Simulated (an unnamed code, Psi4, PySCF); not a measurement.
# InH3S3 at 13 levels of theory: results, times and hardware

InH3S3 (SMILES [SH][In]([SH])[SH]) has 7 atoms, and is taken here as neutral and with spin multiplicity 1. A run at the CCSD(T)/def2-TZVPP level (218 basis functions) finished in 47 s in the unnamed code, on 4 threads of an Intel Xeon Platinum 8488C (Sapphire Rapids).

Neighbour distances: In–S 2.38 Å, S–H 1.34 Å. Single points, run with the unnamed code. Settings: core potential. Each one ran with 4 threads of an Intel Xeon Platinum 8488C (Sapphire Rapids).

| Method | Basis | Energy (hartree) | Correlation energy (hartree) | HOMO–LUMO gap (eV) | Dipole (D) | Wall time | Notes |
| --- | --- | --- | --- | --- | --- | --- | --- |
| LDA | def2-TZVPP (218 functions) | −1382.22012 | – | 3.69 | – | 0.85 s |  |
| revPBE-D4 | def2-TZVPP (218 functions) | −1386.51281 | – | 3.89 | – | 1.2 s |  |
| B97M-V | def2-TZVPP (218 functions) | −1386.36345 | – | 4.41 | – | 4.2 s |  |
| r²SCAN-D4 | def2-TZVPP (218 functions) | −1386.65768 | – | 4.33 | 0.02 | 2.5 s | also forces |
| CAM-B3LYP-D4 | def2-TZVPP (218 functions) | −1386.67635 | – | 8.14 | – | 2.4 s |  |
| HSE06-D4 | def2-TZVPP (218 functions) | −1386.23131 | – | 5.14 | – | 2.3 s |  |
| PBE0-D4 | def2-TZVPP (218 functions) | −1386.25490 | – | 5.90 | – | 2.0 s |  |
| B2PLYP | def2-TZVPP (218 functions) | −1386.06789 | – | – | – | 3.4 s | 19 frozen orbitals |
| MP2 | def2-QZVPP (382 functions) | −1384.78884 | −1.04922 | – | – | 9.0 s | 19 frozen orbitals |
| RPA@PBE | def2-TZVPP (218 functions) | −1384.94359 | −1.30191 | – | – | 3.0 s | 19 frozen orbitals |
| CCSD(T) | def2-TZVPP (218 functions) | −1384.59845 | −0.89366 | – | – | 47 s | 19 frozen orbitals |

At the same numerical settings on the same kind of machine, B2PLYP/def2-TZVPP took about 2.7 times as long as revPBE-D4/def2-TZVPP, RPA@PBE/def2-TZVPP about 2.4 times and CCSD(T)/def2-TZVPP about 38 times. No ratio to revPBE-D4/def2-TZVPP is drawn for r²SCAN-D4/def2-TZVPP or MP2/def2-QZVPP, since the runs differ in settings.

Another geometry was used too. Neighbour distances: In–S 2.37 to 2.38 Å, S–H 1.34 Å. Single points, run with PySCF 2.14.0. Settings: def2-TZVPP (218 functions); core potential. Each run used 1 thread of an Arm Neoverse V1.

| Method | Energy (hartree) | Correlation energy (hartree) | HOMO–LUMO gap (eV) | Dipole (D) | Notes |
| --- | --- | --- | --- | --- | --- |
| PBE-D4 | −1386.15767 | – | 3.82 | 1.31 | density fitting with def2-universal-jkfit |
| r²SCAN-D4 | −1386.65741 | – | 4.31 | 1.39 | density fitting with def2-universal-jkfit |
| PBE0-D4 | −1386.25453 | – | 5.87 | 1.39 | density fitting with def2-universal-jkfit |
| B2PLYP | −1386.06751 | – | – | – | 19 frozen orbitals |
| MP2 | −1384.51683 | −0.81253 | – | – | 19 frozen orbitals |

No ratio to PBE-D4 is drawn for the higher levels, since the runs differ in settings.

Neighbour distances: In–S 2.38 Å, S–H 1.34 Å. Single points, computed with Psi4 1.11. Settings: density fitting; core potential. Hardware for each run: 2 threads of an Intel Xeon 6975P-C (Granite Rapids).

| Method | Basis | Energy (hartree) | Correlation energy (hartree) | HOMO–LUMO gap (eV) | Notes |
| --- | --- | --- | --- | --- | --- |
| PBE-D4 | def2-TZVPP (218 functions) | −1386.15804 | – | 3.84 |  |
| r²SCAN-D4 | def2-TZVPP (218 functions) | −1386.65799 | – | 4.33 |  |
| B3LYP-D4 | def2-TZVPP (218 functions) | −1386.79616 | – | 5.35 |  |
| MP2 | def2-QZVPP (382 functions) | −1384.78838 | −1.04892 | – | 19 frozen orbitals; density fitting for correlation |
| CCSD(T) | def2-TZVPP (218 functions) | −1384.59926 | −0.89460 | – | 19 frozen orbitals; density fitting for correlation |

No ratio to PBE-D4/def2-TZVPP is drawn for the higher levels, since the runs differ in settings.

The CCSD(T)/def2-TZVPP (unnamed code) run was launched with `dft run in.yaml --threads 4 --pin off --events-out ev --progress --plain --max-ram 10444MiB`.

Times are wall-clock times, each measured once on a host shared with other jobs, which makes it rough. The times of the unnamed code are those of a development build of December 2026. Unless noted, its times include a search for a lower state from other starts. The results hold for the settings shown, and need not be converged.
